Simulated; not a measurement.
# How long does RPA@PBE take for La3?

La3 has 3 atoms, and is taken here as neutral and with spin multiplicity 4, which need not be its ground state. A run at the RPA@PBE/def2-TZVP level (120 basis functions) needed 7.5 s, on 4 threads of an Arm Neoverse V2, building on an earlier run. Every run below took under five minutes.

Neighbour distances: La–La 3.18 to 3.29 Å. Single points, run with an electronic-structure code. Settings: def2-TZVP (120 functions); unrestricted; no search from other starts; core potential; started from an earlier run. Each one ran with 4 threads of an Arm Neoverse V2.

| Method | Energy (hartree) | Correlation energy (hartree) | Wall time | Notes |
| --- | --- | --- | --- | --- |
| PBE-D4 | −94.66097 | – | 10 s |  |
| r²SCAN-D4 | −94.63050 | – | 26 s |  |
| CAM-B3LYP-D4 | −94.41366 | – | 13 s |  |
| ωB97M-V | −94.27024 | – | 76 s |  |
| ωB97X-V | −94.43178 | – | 63 s |  |
| B2PLYP | −94.28779 | – | 16 s | no frozen orbitals |
| RPA@PBE | −94.21594 | −1.01056 | 7.5 s | no frozen orbitals |

No ratio to PBE-D4 is drawn for the higher levels, because of a start from an earlier run. ⟨S²⟩ of the unrestricted determinant reaches 4.56, against 3.75 for a pure spin state.

The RPA@PBE run was launched with `dft run in.yaml --threads 4 --pin off --events-out ev --progress --plain --max-ram 3916MiB`.

Each time is the wall time of a single run on a host shared with other jobs, which makes it rough. The times of the program are those of a development build of December 2026. Results belong to these settings; their convergence is not shown here.
